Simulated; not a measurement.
MgSiN2 at 3 levels of theory: results, times and hardware

The system is a crystal of composition MgSiN2. A run at the G₀W₀@PBE level (4 atoms, 6×6×6 k mesh) took 9.1 min, on 2 threads of an Arm Neoverse V1.

Cell: 4 atoms, space group R3m, edges of 5.575 Å, angles of 32°, 10.80 Å³ per atom. Single points, computed with an electronic-structure code. Settings: plane waves to 420 eV with PAW; a 6×6×6 k mesh; no spin polarisation. Each one ran with 2 threads of an Arm Neoverse V1.

Method      Gap (eV)  Wall time  Notes
G₀W₀@HSE06  3.65      10 min     162 empty bands; screening to 140 eV; contour deformation
G₀W₀@LDA    3.15      9.3 min    162 empty bands; screening to 140 eV; contour deformation
G₀W₀@PBE    3.10      9.1 min    162 empty bands; screening to 140 eV; contour deformation

No ratio to G₀W₀@HSE06 is drawn for G₀W₀@LDA, because of possibly different loads on the hosts. The 3.65 eV of G₀W₀@HSE06 is a quasiparticle gap; its starting point has 2.94 eV.

The G₀W₀@PBE run was launched with:
    dft run input.yaml --threads 2 --pin off --max-ram 3686MiB --backend cpu --events-out ev --progress --plain --runs-dir out

Each time is the wall time of a single run on a shared host, where other jobs can slow it. The program was a development build of December 2026, and later builds may differ in speed. Gaps are read on the k mesh, which can miss the band edges. Results belong to these settings; their convergence is not shown here.
